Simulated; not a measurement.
# CdCO3 at 2 levels of theory: results, times and hardware

The system is a crystal of composition CdCO3. A relaxation of cell and atoms at the r²SCAN+rVV10 level (10 atoms, 6×6×6 k mesh) needed 3.0 min, on 4 threads of an Arm Neoverse V1. Every run below took under five minutes.

Starting cell: 10 atoms, space group R-3, edges of 6.831 Å, angles of 43°, 13.43 Å³ per atom. Relaxation of cell and atoms, run with an electronic-structure code. Settings: plane waves to 500 eV with PAW; a 6×6×6 k mesh; no spin polarisation. r²SCAN+rVV10 took 3.0 min on 4 threads of an Arm Neoverse V1. Result: relaxed volume 11.72 Å³/atom, gap 2.50 eV.

Starting cell: 10 atoms, space group R-3, edges of 5.801 Å, angles of 53°, 11.55 Å³ per atom. Relaxation of cell and atoms, computed with an electronic-structure code. Settings: plane waves to 420 eV with PAW; a 6×6×6 k mesh; no spin polarisation. PBEsol took 3.1 min on 4 threads of an Arm Neoverse V1. Result: relaxed volume 13.43 Å³/atom, gap 2.00 eV.

The r²SCAN+rVV10 run was launched with `dft run input.yaml --threads 4 --pin off --max-ram 4608MiB --backend cpu --events-out ev --progress --plain --runs-dir out`.

Each time is the wall time of a single run on a shared host, where other jobs can slow it. The program was a development build of December 2026, and later builds may differ in speed. Gaps are read on the k mesh, which can miss the band edges. The results hold for the settings shown, and need not be converged.
